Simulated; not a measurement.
C6H21N3OSiZr: results and run times by method

C6H21N3OSiZr has 33 atoms, and is taken here as neutral and with spin multiplicity 1. A run at the CCSD(T)/def2-SVP level (279 basis functions) finished in 10 s, on one NVIDIA H100 GPU and 11 threads of an AMD EPYC 7R13 (Zen 3).

Neighbour distances include: Zr–O 1.99 Å, Zr–N 2.04 Å, Zr–C 2.96 Å, Si–O 1.65 Å. Single points, run with an electronic-structure code. Settings: core potential. Hardware for each run: one NVIDIA H100 GPU and 11 threads of an AMD EPYC 7R13 (Zen 3).

Method     Basis                     Energy (hartree)  Dipole (D)  Wall time  Notes
LDA        def2-TZVPP                −812.25809        1.65        4.9 s      also forces
PBE-D4     def2-TZVPP                −816.96132        1.65        5.2 s      also forces
B97M-V     def2-TZVPP                −817.58858        1.67        7.1 s      also forces
r²SCAN-D4  def2-TZVPP                −817.42091        1.64        5.2 s      also forces
B3LYP-D4   def2-TZVPP                −817.80288        1.53        5.5 s      also forces
PBE0-D4    def2-TZVPP                −817.01000        1.55        8.4 s      also forces
ωB97M-V    def2-TZVPP                −817.34973        1.45        11 s       also forces
B2PLYP     def2-TZVPP                −817.07800        –           6.9 s
MP2        def2-TZVPP                −815.91591        –           5.0 s
CCSD(T)    def2-SVP (279 functions)  −814.95691        –           10 s

No ratio to PBE-D4/def2-TZVPP is drawn for the higher levels, because of different settings or a GPU on a shared host.

Times are wall-clock times, each measured once on a host shared with other jobs, which makes it rough. Other jobs may have used the GPU too. The times of the program are those of a development build of December 2026. Unless noted, its times include a search for a lower state from other starts. The results hold for the settings shown, and need not be converged.
